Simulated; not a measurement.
# Timings for ScGa15N16: PBEsol and HSE06

The system is a periodic cell of composition ScGa15N16. A run at the HSE06 level (96 atoms, 1×1×1 k mesh) took 50 s, on one NVIDIA GB300 GPU and 8 threads of an Arm Neoverse V2. Every run below took under a minute.

Cell: 96 atoms, space group P1, edges of 9.551, 11.131 and 10.414 Å, angles of 90°, 11.53 Å³ per atom. Single point with forces, populations and analysis of states, run with an electronic-structure code. Settings: plane waves to 420 eV with PAW; a 1×1×1 k mesh; no spin polarisation. HSE06 took 50 s on one NVIDIA GB300 GPU and 8 threads of an Arm Neoverse V2. Result: gap 3.36 eV, largest force 0.379 eV/Å.

Starting cell: 96 atoms, space group P1, edges of 9.640, 11.131 and 10.283 Å, angles of 90°, 11.49 Å³ per atom. Relaxation of the atoms and part of the cell, run with an electronic-structure code. Further output: populations. Settings: plane waves to 420 eV with PAW; a 1×1×1 shifted k mesh; no spin polarisation. PBEsol took 12 s on one NVIDIA GB300 GPU and 8 threads of an Arm Neoverse V2. Result: relaxed volume 11.53 Å³/atom, gap 4.11 eV.

The HSE06 run was launched with `dft run in.yaml --threads 8 --pin off --max-ram 76000MiB --runs-dir r --events-out ev --progress --plain --backend cuda --devices 0,`.

Each time is the wall time of a single run on a shared host, where other jobs can slow it. Other jobs may have used the GPU too. The times of the program are those of a development build of December 2026. Gaps are read on the k mesh, which can miss the band edges. The results hold for the settings shown, and need not be converged.
